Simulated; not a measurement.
# Ti3: results and run times by method

Ti3 has 3 atoms, and is taken here as neutral and with spin multiplicity 5, which need not be its ground state. A run at the RPA@PBE/def2-TZVP level (135 basis functions) finished in 6.0 s, on 4 threads of an Arm Neoverse V1, building on an earlier run. Every run below took under five minutes.

Neighbour distances: Ti–Ti 2.27 to 2.50 Å. Single points, computed with an electronic-structure code. Settings: unrestricted; no search from other starts. Each run used 4 threads of an Arm Neoverse V1.

| Method | Basis | Energy (hartree) | Correlation energy (hartree) | Wall time | Notes |
| --- | --- | --- | --- | --- | --- |
| PBE-D4 | def2-TZVP (135 functions) | −2547.54674 | – | 4.7 s | started from an earlier run |
| r²SCAN-D4 | def2-TZVP (135 functions) | −2548.07517 | – | 27 s | started from an earlier run |
| HF | STO-3G (54 functions) | −2518.84383 | – | 1.1 s |  |
| B3LYP-D4 | def2-TZVP (135 functions) | −2548.18773 | – | 11 s | started from an earlier run |
| PBE0-D4 | def2-TZVP (135 functions) | −2547.52517 | – | 9.5 s | started from an earlier run |
| ωB97M-V | def2-TZVP (135 functions) | −2547.91301 | – | 93 s | started from an earlier run |
| RPA@PBE | def2-TZVP (135 functions) | −2546.47080 | −1.82044 | 6.0 s | 15 frozen orbitals; started from an earlier run |

No ratio to PBE-D4/def2-TZVP is drawn for the higher levels, because of a start from an earlier run. ⟨S²⟩ of the unrestricted determinant reaches 6.96, against 6.00 for a pure spin state.

The RPA@PBE/def2-TZVP run was launched with `dft run in.yaml --threads 4 --pin off --events-out ev --progress --plain --max-ram 3916MiB`.

Each time is the wall time of a single run on a host shared with other jobs, which makes it rough. The times of the program are those of a development build of December 2026. The results hold for the settings shown, and need not be converged.
